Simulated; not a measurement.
# The cost of calculations on CaCl2

The system is a crystal of composition CaCl2. A relaxation of cell and atoms at the r²SCAN level (12 atoms, 4×6×4 k mesh) finished in 8.5 min, on 2 threads of an Arm Neoverse N1.

Starting cell: 12 atoms, space group Pnma, edges of 7.070, 4.249 and 8.315 Å, angles of 90°, 20.82 Å³ per atom. Relaxation of cell and atoms, computed with an electronic-structure code. Settings: plane waves to 500 eV with PAW; a 4×6×4 k mesh; no spin polarisation. r²SCAN took 8.5 min on 2 threads of an Arm Neoverse N1. Result: relaxed volume 23.20 Å³/atom, gap 5.68 eV.

Starting cell: 12 atoms, space group Pnma, edges of 7.500, 4.450 and 8.950 Å, angles of 90°, 24.89 Å³ per atom. Relaxation of cell and atoms, computed with an electronic-structure code. Settings: plane waves to 420 eV with PAW; a 2×3×2 k mesh; no spin polarisation. PBE took 29 s on 1 thread of an Intel Xeon 6975P-C (Granite Rapids). Result: relaxed volume 24.11 Å³/atom, gap 5.15 eV.

The r²SCAN run was launched with `dft run input.yaml --threads 2 --pin off --max-ram 5120MiB --backend cpu --events-out ev --progress --plain --runs-dir out`.

Times are wall-clock times, each measured once on a host shared with other jobs, which makes it rough. The program was a development build of December 2026, and later builds may differ in speed. Gaps are read on the k mesh, which can miss the band edges. The results hold for the settings shown, and need not be converged.
